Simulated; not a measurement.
# Ti24C5NH5O48 at 3 levels of theory: results, times and hardware

The system is a slab of composition Ti24C5NH5O48. A run at the HSE06-D3(BJ) level (83 atoms, 3×2×1 k mesh) needed 47 s, on one NVIDIA H100 GPU and 4 threads of an AMD EPYC 7R13 (Zen 3). Every run below took under a minute.

Cell: 83 atoms, edges of 6.497, 8.877 and 27.775 Å, angles of 90°. Single points, computed with an electronic-structure code. Settings: a 3×2×1 k mesh; no spin polarisation. Hardware for each run: one NVIDIA H100 GPU and 4 threads of an AMD EPYC 7R13 (Zen 3).
- PBE (plane waves to 420 eV with PAW; also forces): 3.4 s; gap 1.72 eV, largest force 3.634 eV/Å
- r²SCAN (plane waves to 500 eV with PAW; also forces): 6.4 s; gap 2.00 eV, largest force 3.820 eV/Å
- HSE06-D3(BJ) (plane waves to 420 eV with PAW): 47 s; gap 3.08 eV

No ratio to PBE is drawn for r²SCAN or HSE06-D3(BJ), since the runs differ in settings. The gap is 1.36 eV wider with HSE06-D3(BJ) than with PBE. The forces show that the atoms are well away from equilibrium.

Each time is the wall time of a single run on a host shared with other jobs, which makes it rough. Other jobs may have used the GPU too. The program was a development build of December 2026, and later builds may differ in speed. Gaps lie between the cell's highest filled and lowest empty level on the k mesh. The results hold for the settings shown, and need not be converged.
